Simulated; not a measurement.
# What PBE and CCSDT(Q) cost for AsH3

AsH3 has 4 atoms, and is taken here with a charge of −1 and with spin multiplicity 2. A run at the CCSDT(Q)/aug-cc-pVDZ level (63 basis functions) finished in 51 s, on 1 thread of an Arm Neoverse V1. Every run below took under a minute.

Neighbour distances: As–H 1.55 Å. Single points, computed with an electronic-structure code. Hardware for each run: 1 thread of an Arm Neoverse V1.

| Method | Basis | Energy (hartree) | Correlation energy (hartree) | Wall time | Notes |
| --- | --- | --- | --- | --- | --- |
| PBE | aug-cc-pVDZ (63 functions) | −2237.26942 | – | 4.8 s | unrestricted |
| r²SCAN | aug-cc-pVDZ (63 functions) | −2237.59590 | – | 18 s | unrestricted; also forces |
| HF | aug-cc-pVDZ (63 functions) | −2235.86567 | – | 2.4 s | unrestricted |
| B3LYP | aug-cc-pVDZ (63 functions) | −2237.66116 | – | 11 s | unrestricted |
| CAM-B3LYP | aug-cc-pVDZ (63 functions) | −2237.72799 | – | 3.9 s | unrestricted |
| r²SCANh | aug-cc-pVDZ (63 functions) | −2237.59044 | – | 18 s | unrestricted |
| B2PLYP | aug-cc-pVDZ (63 functions) | −2237.18088 | – | 4.1 s | 14 frozen orbitals; unrestricted |
| MP2 | 6-31G* (41 functions) | −2235.82147 | −0.32774 | 2.9 s | no frozen orbitals; restricted open-shell; also forces |
| RPA@PBE | aug-cc-pVDZ (63 functions) | −2236.12842 | −0.28301 | 8.0 s | 14 frozen orbitals; unrestricted |
| CCSD(T) | aug-cc-pVDZ (63 functions) | −2236.04068 | −0.17501 | 16 s | 14 frozen orbitals; unrestricted; also forces |
| CCSDT(Q) | aug-cc-pVDZ (63 functions) | −2236.04179 | −0.17612 | 51 s | 14 frozen orbitals; unrestricted |

No ratio to PBE/aug-cc-pVDZ is drawn for the higher levels, because of different settings or searches for a lower state. The highest filled level lies above zero in at least one run, where the extra charge is then held only by the finite basis. CCSDT(Q)/aug-cc-pVDZ lies 1.11 millihartree below CCSD(T)/aug-cc-pVDZ.

Another geometry was used too. Neighbour distances: As–H 1.50 Å. Single points, computed with an electronic-structure code. Settings: STO-3G (21 functions); unrestricted. Hardware for each run: 1 thread of an Arm Neoverse V1.

| Method | Energy (hartree) | Wall time | Notes |
| --- | --- | --- | --- |
| PBE | −2211.60102 | 7.8 s |  |
| full CI | −2210.65722 | 0.48 s | 9 frozen orbitals |

No cost ratio is given, because of searches for a lower state.

Another geometry was used too. Neighbour distances: As–H 1.43 to 1.63 Å. The geometry need not be a minimum. Single points, computed with an electronic-structure code. Each one ran with 1 thread of an Arm Neoverse V1.

| Method | Basis | Energy (hartree) | Wall time | Notes |
| --- | --- | --- | --- | --- |
| PBE | aug-cc-pVDZ (63 functions) | −2237.26302 | 3.3 s | unrestricted |
| MRCISD+Q(5,8) | 6-31G (35 functions) | −2235.51502 | 16 s | frozen core; restricted open-shell |

No ratio is drawn from the two times, since the runs differ in settings. The highest filled level lies above zero in at least one run, where the extra charge is then held only by the finite basis.

The CCSDT(Q)/aug-cc-pVDZ run was launched with `dft run in.yaml --threads 1 --pin off --events-out ev --progress --plain --max-ram 2393MiB`.

Times are wall-clock times, each measured once on a host shared with other jobs, which makes it rough. The program was a development build of December 2026, and later builds may differ in speed. Unless noted, its times include a search for a lower state from other starts. Results belong to these settings; their convergence is not shown here.
